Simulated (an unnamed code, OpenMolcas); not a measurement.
# The cost of calculations on Si3NH9

Si3NH9 has 13 atoms, and is taken here with a charge of +1 and with spin multiplicity 2.

Neighbour distances: Si–N 1.74 Å, Si–H 1.49 Å. Single points, computed with OpenMolcas 26.06. Settings: 6-31G* (86 functions). Hardware for each run: 1 thread of an Arm Neoverse N1.

| Method | Energy (hartree) | Wall time | Notes |
| --- | --- | --- | --- |
| PBE | −927.73834 | 1.8 min | unrestricted |
| SVWN5 | −924.27263 | 64 s | unrestricted |
| TPSS | −928.38049 | 3.2 min | unrestricted |
| r²SCAN | −928.16522 | 3.2 min | unrestricted |
| HF | −926.16508 | 13 s | unrestricted |
| B3LYP | −928.34509 | 1.9 min | unrestricted |
| BHLYP | −928.24508 | 1.9 min | unrestricted |
| PBE0 | −927.83583 | 1.8 min | unrestricted |
| CCSD(T) | −926.61461 | 79 s | 16 frozen orbitals; restricted open-shell |

At the same numerical settings on the same kind of machine, r²SCAN took about 1.8 times as long as PBE, and PBE0 about as long. No ratio to PBE is drawn for CCSD(T), since the runs differ in settings.

Another geometry was used too. Neighbour distances: Si–N 1.75 Å, Si–H 1.49 to 1.50 Å. Single points, computed with the unnamed code. Settings: def2-TZVP (196 functions); unrestricted; no search from other starts; started from an earlier run. Each one ran with 4 threads of an Arm Neoverse V1.

| Method | Energy (hartree) | Correlation energy (hartree) | Notes |
| --- | --- | --- | --- |
| PBE-D4 | −927.87484 | – |  |
| r²SCAN-D4 | −928.29055 | – |  |
| PBE0-D4 | −927.96516 | – |  |
| CCSD(T) | −926.91360 | −0.62029 | 16 frozen orbitals |

No ratio to PBE-D4 is drawn for r²SCAN-D4, PBE0-D4 or CCSD(T), because of different settings or a start from an earlier run.

The CCSD(T)/def2-TZVP run was launched with `dft run in.yaml --threads 4 --pin off --events-out ev --progress --plain --max-ram 3916MiB`.

Times are wall-clock times, each measured once on a shared host, where other jobs can slow it. Results belong to these settings; their convergence is not shown here.
